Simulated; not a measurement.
# How long does B2PLYP take for C10H14?

C10H14 (SMILES CC(C)(C)c1ccccc1) has 24 atoms, and is taken here as neutral and with spin multiplicity 1. A run at the B2PLYP/def2-TZVPP level (506 basis functions) finished in 5.5 s, on one NVIDIA H100 GPU and 4 threads of an AMD EPYC 7R13 (Zen 3).

Neighbour distances: C–C 1.38 to 1.53 Å, C–H 1.08 to 1.09 Å. Single points, computed with an electronic-structure code. Settings: def2-TZVPP (506 functions). Each one ran with one NVIDIA H100 GPU and 4 threads of an AMD EPYC 7R13 (Zen 3).

| Method | Energy (hartree) | HOMO–LUMO gap (eV) | Dipole (D) | Wall time | Notes |
| --- | --- | --- | --- | --- | --- |
| LDA | −385.99923 | 4.88 | – | 3.0 s |  |
| revPBE-D4 | −389.59922 | 4.96 | – | 3.2 s |  |
| B97M-V | −389.67029 | 5.32 | – | 6.0 s |  |
| r²SCAN-D4 | −389.41275 | 5.28 | 0.42 | 5.5 s | also forces |
| HSE06-D4 | −389.16025 | 6.05 | – | 2.9 s |  |
| PBE0-D4 | −389.18553 | 6.82 | – | 4.1 s |  |
| r²SCANh-D4 | −389.39859 | 5.98 | – | 5.5 s |  |
| B2PLYP | −389.27996 | – | – | 5.5 s | 10 frozen orbitals |

No ratio to LDA is drawn for the higher levels, because of different settings or a GPU on a shared host.

The B2PLYP run was launched with `dft run in.yaml --threads 4 --pin off --events-out ev --progress --plain --max-ram 66560MiB --backend cuda --devices 0, --max-vram 37GiB`.

Each time is the wall time of a single run on a host shared with other jobs, which makes it rough. Other jobs may have used the GPU too. The times of the program are those of a development build of December 2026. Unless noted, its times include a search for a lower state from other starts. Results belong to these settings; their convergence is not shown here.
